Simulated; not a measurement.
# What HF and r²SCAN cost for C3H5AlZn

C3H5AlZn has 10 atoms, and is taken here as neutral and with spin multiplicity 1. A run at the r²SCAN-D4/def2-SVP level (116 basis functions) finished in 4.8 s, on 2 threads of an Intel Xeon at 2.5 GHz (Skylake/Cascade Lake). Every run below took under ten seconds.

Neighbour distances include: Zn–Al 2.51 Å, Zn–C 2.19 Å, Al–C 2.03 Å, C–C 1.43 to 1.61 Å. No bond of normal length joins C3H3AlZn, H and H, which come within 0.81 Å. Single points, computed with an electronic-structure code. Each run used 2 threads of an Intel Xeon at 2.5 GHz (Skylake/Cascade Lake).
- r²SCAN-D4 (def2-SVP, 116 functions; no search from other starts): 4.8 s; energy −2138.44968 hartree, HOMO–LUMO gap 2.48 eV
- HF (STO-3G, 47 functions): 5.7 s; energy −2111.12436 hartree

No ratio is drawn from the two times, since the runs differ in settings.

The r²SCAN-D4/def2-SVP run was launched with `dft run input.yaml --threads 2 --pin off --max-ram 4350MiB --events-out events.jsonl --progress --plain --runs-dir runs`.

Times are wall-clock times, each measured once on a host shared with other jobs, which makes it rough. The times of the program are those of a development build of December 2026. Unless noted, its times include a search for a lower state from other starts. The results hold for the settings shown, and need not be converged.
